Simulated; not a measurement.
# Timings for MnSi32C31: PBEsol and HSE06

The system is a supercell of composition MnSi32C31. A run at the HSE06 level (64 atoms, 1×1×1 shifted k mesh) finished in 7.1 min, on 7 threads of an Arm Neoverse V2. Every run below took under ten minutes.

Cell: 64 atoms, edges of 8.714 Å, angles of 90°, 10.34 Å³ per atom. Single point with forces, populations and analysis of states, run with an electronic-structure code. Settings: plane waves to 420 eV with PAW; a 1×1×1 shifted k mesh; spin-polarised; symmetry off. HSE06 took 7.1 min on 7 threads of an Arm Neoverse V2. Result: largest force 0.152 eV/Å.

At one k point in this cell, the results of HSE06 may be off.

Starting cell: 64 atoms, edges of 8.714 Å, angles of 90°, 10.34 Å³ per atom. Its atoms' positions may differ from those above. Relaxation of the atoms, computed with an electronic-structure code. Further output: populations. Settings: plane waves to 420 eV with PAW; a 1×1×1 shifted k mesh; spin-polarised; symmetry off. PBEsol took 1.7 min on 7 threads of an Arm Neoverse V2. Result: gap 0.24 eV, net moment 1.00 μB.

The HSE06 run was launched with `dft run in.yaml --threads 7 --pin off --max-ram 13300MiB --runs-dir r --events-out ev --progress --plain`.

Each time is the wall time of a single run on a shared host, where other jobs can slow it. The times of the program are those of a development build of December 2026. With spin, its times can include a search for a lower state. Gaps lie between the cell's highest filled and lowest empty level on the k mesh. The 1×1×1 mesh is coarse, and a denser one would cost more. The results hold for the settings shown, and need not be converged.
